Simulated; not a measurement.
# What r²SCAN and HSE06 cost for Cd47S48

The system is a supercell of composition Cd47S48 with a charge of +1 per cell. A run at the HSE06 level (95 atoms, 1×1×1 shifted k mesh) needed 3.9 min, on one NVIDIA GB200 GPU and 8 threads of an Arm Neoverse V2.

Cell: 95 atoms, edges of 12.371, 14.284 and 13.421 Å, angles of 90°, 24.96 Å³ per atom. Single points with forces, populations and analysis of states, computed with an electronic-structure code. Settings: a 1×1×1 shifted k mesh; spin-polarised; symmetry off. Each run used one NVIDIA GB200 GPU and 8 threads of an Arm Neoverse V2.

| Method | Basis | Gap (eV) | Largest force (eV/Å) | Net moment (μB) | Wall time |
| --- | --- | --- | --- | --- | --- |
| r²SCAN | PAW, 500 eV | 0.04 | 0.123 | 1.23 | 16 s |
| HSE06 | PAW, 420 eV | – | 0.354 | – | 3.9 min |

No cost ratio is given, since the runs differ in settings. At one k point in this cell, the results of HSE06 may be off.

The HSE06 run was launched with `dft run in.yaml --threads 8 --pin off --max-ram 118750MiB --runs-dir r --events-out ev --progress --plain --backend cuda --devices 0, --max-vram 170GiB`.

Times are wall-clock times, each measured once on a host shared with other jobs, which makes it rough. Other jobs may have used the GPU too. The times of the program are those of a development build of December 2026. With spin, its times can include a search for a lower state. Gaps lie between the cell's highest filled and lowest empty level on the k mesh. The results hold for the settings shown, and need not be converged.
